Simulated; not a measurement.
How long does PBE0 take for Be7O7?

Be7O7 has 14 atoms, and is taken here as neutral and with spin multiplicity 3, which need not be its ground state. A run at the PBE0-D4/def2-TZVP level (350 basis functions) needed 25 s, on 4 threads of an Intel Xeon Platinum 8581C (Emerald Rapids). Every run below took under a minute.

Neighbour distances: Be–O 1.39 to 1.57 Å. Single points, computed with an electronic-structure code. Settings: def2-TZVP (350 functions); unrestricted; no search from other starts. Each one ran with 4 threads of an Intel Xeon Platinum 8581C (Emerald Rapids).

Method   Energy (hartree)  Wall time  Notes
PBE-D4   −629.98659        7.0 s      started from an earlier run
PBE0-D4  −629.97895        25 s

No cost ratio is given, since the runs differ in settings.

The PBE0-D4 run was launched with:
    dft run in.yaml --threads 4 --pin off --events-out ev --progress --plain --max-ram 4787MiB

Each time is the wall time of a single run on a shared host, where other jobs can slow it. The times of the program are those of a development build of December 2026. The results hold for the settings shown, and need not be converged.
